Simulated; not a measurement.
# The cost of calculations on Si

The system is a periodic cell of composition Si. A run at the r²SCAN level (512 atoms, 1×1×1 k mesh) took 3.3 min, on one NVIDIA GB300 GPU and 8 threads of an Arm Neoverse V2. Every run below took under five minutes.

Cell: 512 atoms, space group Fd-3m, edges of 21.731 Å, angles of 90°, 20.04 Å³ per atom. Single points with forces, populations and analysis of states, run with an electronic-structure code. Settings: a 1×1×1 k mesh; no spin polarisation. Each run used one NVIDIA GB300 GPU and 8 threads of an Arm Neoverse V2.
- PBEsol (plane waves to 420 eV with PAW; also stress): 1.8 min; gap 0.51 eV
- r²SCAN (plane waves to 500 eV with PAW): 3.3 min; gap 0.80 eV

No cost ratio is given, since the runs differ in settings.

The r²SCAN run was launched with `dft run in.yaml --threads 8 --pin off --max-ram 76000MiB --runs-dir r --events-out ev --progress --plain --backend cuda --devices 0,`.

Times are wall-clock times, each measured once on a shared host, where other jobs can slow it. Other jobs may have used the GPU too. The times of the program are those of a development build of December 2026. Gaps are read on the k mesh, which can miss the band edges. The results hold for the settings shown, and need not be converged.
